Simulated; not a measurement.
# What PBE and PBE0 cost for Mg4Se5

Mg4Se5 has 9 atoms, and is taken here with a charge of +1 and with spin multiplicity 2. A run at the PBE0-D4/def2-SVP level (232 basis functions) needed 40 s, on 4 threads of an Intel Xeon at 2.6 GHz. Every run below took under a minute.

Neighbour distances: Se–Se 2.45 to 2.96 Å, Mg–Se 2.52 to 2.87 Å, Mg–Mg 2.80 to 3.52 Å. Single points, run with an electronic-structure code. Settings: def2-SVP (232 functions); unrestricted; no search from other starts. Each run used 4 threads of an Intel Xeon at 2.6 GHz.

| Method | Energy (hartree) | Wall time | Notes |
| --- | --- | --- | --- |
| PBE-D4 | −12804.18837 | 16 s | started from an earlier run |
| B97M-V | −12804.06764 | 54 s | started from an earlier run |
| PBE0-D4 | −12804.62564 | 40 s |  |

No ratio to PBE-D4 is drawn for B97M-V or PBE0-D4, because of different settings or a start from an earlier run.

The PBE0-D4 run was launched with `dft run in.yaml --threads 4 --pin off --events-out ev --progress --plain --max-ram 6963MiB`.

Each time is the wall time of a single run on a host shared with other jobs, which makes it rough. The times of the program are those of a development build of December 2026. Results belong to these settings; their convergence is not shown here.
